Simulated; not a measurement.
# GeSiHOF2 at 4 levels of theory: results, times and hardware

GeSiHOF2 (SMILES F[Si](F)[O][GeH]) has 6 atoms, and is taken here as neutral and with spin multiplicity 2. A run at the CCSD(T)/def2-SVP level (97 basis functions) took 16 s, on 2 threads of an Intel Xeon 6975P-C (Granite Rapids).

Neighbour distances: Ge–O 1.81 Å, Si–F 1.62 Å, Si–O 1.65 Å, Ge–H 1.62 Å. Single points, run with an electronic-structure code. Settings: unrestricted. Each one ran with 2 threads of an Intel Xeon 6975P-C (Granite Rapids).

| Method | Basis | Energy (hartree) | Correlation energy (hartree) | Dipole (D) | Wall time | Notes |
| --- | --- | --- | --- | --- | --- | --- |
| PBE0 | def2-TZVPD (226 functions) | −2641.61636 | – | 2.96 | 8.7 s | also forces |
| MP2 | def2-TZVPP (197 functions) | −2639.95828 | −1.05029 | – | 18 s | 17 frozen orbitals |
| CCSD(T) | def2-SVP (97 functions) | −2639.03117 | −0.86271 | – | 16 s | 17 frozen orbitals |

No ratio to PBE0/def2-TZVPD is drawn for MP2/def2-TZVPP or CCSD(T)/def2-SVP, since the runs differ in settings.

Another geometry was used too. Neighbour distances: Ge–O 1.76 Å, Si–F 1.61 Å, Si–O 1.60 Å, Ge–H 1.68 Å. Single point, run with an electronic-structure code. Settings: def2-SVP (97 functions); unrestricted; no search from other starts. r²SCAN-D4 took 1.7 s on 2 threads of an Intel Xeon 6975P-C (Granite Rapids). Result: energy −2641.39017 hartree.

The CCSD(T)/def2-SVP run was launched with `dft run input.yaml --threads 2 --pin off --max-ram 4350MiB --events-out events.jsonl --progress --plain --runs-dir runs`.

Times are wall-clock times, each measured once on a shared host, where other jobs can slow it. The times of the program are those of a development build of December 2026. Unless noted, its times include a search for a lower state from other starts. Results belong to these settings; their convergence is not shown here.
